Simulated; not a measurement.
How long does PBE0 take for CH2F2Si?

CH2F2Si (SMILES C=[Si](F)F) has 6 atoms, and is taken here as neutral and with spin multiplicity 3, which need not be its ground state. A run at the PBE0/def2-TZVPD level (178 basis functions) needed 13 s, on 1 thread of an Arm Neoverse V1. Every run below took under a minute.

Neighbour distances: Si–F 1.60 Å, Si–C 1.68 Å, C–H 1.08 Å. Single point, computed with an electronic-structure code. Settings: def2-TZVPD (178 functions); unrestricted. PBE0 took 13 s on 1 thread of an Arm Neoverse V1. Result: energy −528.18668 hartree.

Another geometry was used too. Neighbour distances: Si–F 1.59 Å, Si–C 1.74 Å, C–H 1.07 Å. Single point, computed with an electronic-structure code. Settings: def2-SVP (70 functions); unrestricted; no search from other starts. r²SCAN-D4 took 3.0 s on 1 thread of an Arm Neoverse V1. Result: energy −527.99409 hartree.

The PBE0/def2-TZVPD run was launched with:
    dft run input.yaml --threads 1 --pin off --max-ram 2610MiB --events-out events.jsonl --progress --plain --runs-dir runs

Times are wall-clock times, each measured once on a host shared with other jobs, which makes it rough. The times of the program are those of a development build of December 2026. Unless noted, its times include a search for a lower state from other starts. Results belong to these settings; their convergence is not shown here.
